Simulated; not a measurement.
# How long does PBE0 take for C3H9ClTi?

C3H9ClTi (SMILES [CH3][Ti]([CH3])([CH3])[Cl]) has 14 atoms, and is taken here as neutral and with spin multiplicity 3, which need not be its ground state. A run at the PBE0/def2-SVPD level (193 basis functions) needed 2.7 min, on 2 threads of an Intel Xeon 6975P-C (Granite Rapids). Every run below took under five minutes.

Neighbour distances: Ti–Cl 2.20 Å, Ti–C 2.13 Å, C–H 1.09 to 1.10 Å. Single points, computed with an electronic-structure code. Settings: unrestricted. Hardware for each run: 2 threads of an Intel Xeon 6975P-C (Granite Rapids).
- r²SCAN-D4 (def2-SVP, 136 functions; no search from other starts): 8.1 s; energy −1428.87814 hartree
- HF (STO-3G, 51 functions): 3.3 s; energy −1411.78380 hartree

No ratio is drawn from the two times, since the runs differ in settings.

Another geometry was used too. Neighbour distances: Ti–Cl 2.20 Å, Ti–C 2.04 Å, C–H 1.10 Å. Single point, computed with an electronic-structure code. Settings: def2-SVPD (193 functions); unrestricted. PBE0 took 2.7 min on 2 threads of an Intel Xeon 6975P-C (Granite Rapids). Result: energy −1428.50129 hartree.

The PBE0/def2-SVPD run was launched with `dft run input.yaml --threads 2 --pin off --max-ram 6090MiB --events-out events.jsonl --progress --plain --runs-dir runs`.

Times are wall-clock times, each measured once on a shared host, where other jobs can slow it. The times of the program are those of a development build of December 2026. Unless noted, its times include a search for a lower state from other starts. Results belong to these settings; their convergence is not shown here.
